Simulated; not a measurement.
# How long does HSE06 take for Pt16?

The system is a slab of composition Pt16. A run at the HSE06 level (16 atoms, 6×6×1 k mesh) needed 3.1 min, on 8 threads of an AMD EPYC 9R45 (Zen 5). Every run below took under five minutes.

Cell: 16 atoms, edges of 5.549, 5.549 and 24.797 Å, angles of 90°, 90° and 60°. Single points with forces, run with an electronic-structure code. Settings: a 6×6×1 k mesh; no spin polarisation.

| Method | Basis | Gap (eV) | Largest force (eV/Å) | Wall time | Hardware |
| --- | --- | --- | --- | --- | --- |
| PBE-D3(BJ) | PAW, 420 eV | none | 0.515 | 11 s | 8 threads, Arm Neoverse V2 |
| r²SCAN | PAW, 500 eV | none | 0.426 | 21 s | 8 threads, Arm Neoverse V2 |
| HSE06 | PAW, 420 eV | none | 0.453 | 3.1 min | 8 threads, AMD EPYC 9R45 (Zen 5) |

No ratio to PBE-D3(BJ) is drawn for r²SCAN or HSE06, since the runs differ in hardware or settings.

The HSE06 run was launched with `dft run input.yaml --threads 8 --pin off --max-ram 20480MiB --backend cpu --events-out ev --progress --plain --runs-dir out`.

Each time is the wall time of a single run on a host shared with other jobs, which makes it rough. The times of the program are those of a development build of December 2026. The results hold for the settings shown, and need not be converged.
